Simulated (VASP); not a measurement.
# How long does r²SCAN take for Al16SbO23?

The system is a supercell of composition Al16SbO23 with a charge of −1 per cell. A run at the r²SCAN level (40 atoms, 3×3×3 k mesh) took 11 min in VASP, on one NVIDIA H100 GPU and 4 MPI ranks on an AMD EPYC 7R13 (Zen 3).

Cell: 40 atoms, edges of 6.953, 8.667 and 8.588 Å, angles of 47.5°, 66.8° and 65.6°, 8.57 Å³ per atom. Single points with forces and stress, computed with VASP 6.6.1. Settings: a 3×3×3 k mesh; no spin polarisation.

| Method | Basis | Largest force (eV/Å) | Wall time | Hardware | Notes |
| --- | --- | --- | --- | --- | --- |
| PBE | PAW (Al, O, Sb), 520 eV | 0.072 | 15 min | 1 MPI rank, AMD EPYC 9R45 (Zen 5) | also fields on a grid |
| r²SCAN | PAW (Al, O, Sb), 580 eV | 0.213 | 11 min | 1 × NVIDIA H100 + 4 MPI ranks, AMD EPYC 7R13 (Zen 3) | also field gradients |

No ratio is drawn from the two times, since the runs differ in hardware and settings. The time of r²SCAN includes a first step with PBE, which took 4.8 min. A busy host probably lengthened the run of r²SCAN.

Each step of the r²SCAN run was launched with `mpirun -np 4 vasp_std > vasp.out`.

Each time is the wall time of a single run on a shared host, where other jobs can slow it. Other jobs may have used the GPU too. The results hold for the settings shown, and need not be converged.
